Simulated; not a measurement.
What PBE and CCSD(T) cost for C2H4AlSi

C2H4AlSi (SMILES C[C]1=[Si-][AlH]1) has 8 atoms, and is taken here with a charge of −1 and with spin multiplicity 1. A run at the CCSD(T)/def2-TZVPPD level (238 basis functions) needed 7.2 min, on 2 threads of an Arm Neoverse V2.

Neighbour distances include: Al–Si 2.35 Å, Si–C 1.82 Å, Al–C 1.88 Å, C–C 1.49 Å. Single points, run with an electronic-structure code. Settings: def2-TZVPPD (238 functions). Each run used 2 threads of an Arm Neoverse V2.

Method     Energy (hartree)  Correlation energy (hartree)  HOMO–LUMO gap (eV)  Wall time  Notes
PBE-D4     −610.16465        –                             –                   3.5 s
r²SCAN-D4  −610.44332        –                             –                   7.0 s
B3LYP-D4   −610.60145        –                             –                   4.8 s
PBE0-D4    −610.21671        –                             3.34                4.6 s
ωB97M-V    −610.46370        –                             –                   17 s
CCSD(T)    −609.48432        −0.60661                      –                   7.2 min    12 frozen orbitals

At the same numerical settings on the same kind of machine, r²SCAN-D4 took about 2.0 times as long as PBE-D4, ωB97M-V about 4.7 times and CCSD(T) about 120 times.

The CCSD(T) run was launched with:
    dft run in.yaml --threads 2 --pin off --events-out ev --progress --plain --max-ram 4352MiB

Times are wall-clock times, each measured once on a shared host, where other jobs can slow it. The times of the program are those of a development build of December 2026. Unless noted, its times include a search for a lower state from other starts. Results belong to these settings; their convergence is not shown here.
